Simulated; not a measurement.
C2H5BN at 6 levels of theory: results, times and hardware

C2H5BN has 9 atoms, and is taken here with a charge of −1 and with spin multiplicity 1. A run at the CCSD(T)/def2-TZVPPD level (233 basis functions) finished in 99 s, on 2 threads of an Intel Xeon 6975P-C (Granite Rapids). Every run below took under five minutes.

Neighbour distances include: C–N 1.49 Å, C–C 1.45 Å, B–C 1.32 Å, N–H 1.02 Å. Single points, computed with an electronic-structure code. Settings: def2-TZVPPD (233 functions). Hardware for each run: 2 threads of an Intel Xeon 6975P-C (Granite Rapids).

Method     Energy (hartree)  Correlation energy (hartree)  HOMO–LUMO gap (eV)  Wall time  Notes
PBE-D4     −158.61351        –                             –                   1.5 s
r²SCAN-D4  −158.72272        –                             –                   2.4 s
B3LYP-D4   −158.84468        –                             –                   2.0 s
PBE0-D4    −158.62539        –                             3.67                1.9 s
ωB97M-V    −158.74614        –                             –                   5.5 s
CCSD(T)    −158.47283        −0.73107                      –                   99 s       4 frozen orbitals

At the same numerical settings on the same kind of machine, r²SCAN-D4 took about 1.6 times as long as PBE-D4, ωB97M-V about 3.7 times and CCSD(T) about 66 times.

The CCSD(T) run was launched with:
    dft run in.yaml --threads 2 --pin off --events-out ev --progress --plain --max-ram 4352MiB

Times are wall-clock times, each measured once on a host shared with other jobs, which makes it rough. The program was a development build of December 2026, and later builds may differ in speed. Unless noted, its times include a search for a lower state from other starts. Results belong to these settings; their convergence is not shown here.
